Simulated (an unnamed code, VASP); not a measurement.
Zn3Al: results and run times by method

The system is a crystal of composition Zn3Al. A relaxation of cell and atoms at the r²SCAN level (4 atoms, 6×6×6 k mesh) finished in 21 s in the unnamed code, on 1 thread of an Arm Neoverse V2.

Starting cell: 4 atoms, space group Fm-3m, edges of 3.928 Å, angles of 60°, 10.72 Å³ per atom. Relaxation of cell and atoms, run with the unnamed code. Settings: plane waves to 500 eV with PAW; a 6×6×6 k mesh; no spin polarisation. r²SCAN took 21 s on 1 thread of an Arm Neoverse V2. Result: relaxed volume 15.13 Å³/atom, no gap.

Another cell: 4 atoms, space group Fm-3m, edges of 4.493 Å, angles of 60°, 16.03 Å³ per atom. Single point, computed with VASP 6.6.1. Settings: plane waves to 500 eV with PAW (Al, Zn); a 12×12×12 k mesh; no spin polarisation; PBE. Result: no gap, pressure 0.3 GPa.

The r²SCAN run was launched with:
    dft run input.yaml --threads 1 --pin off --max-ram 2560MiB --backend cpu --events-out ev --progress --plain --runs-dir out

Times are wall-clock times, each measured once on a host shared with other jobs, which makes it rough. The times of the unnamed code are those of a development build of December 2026. Results belong to these settings; their convergence is not shown here.
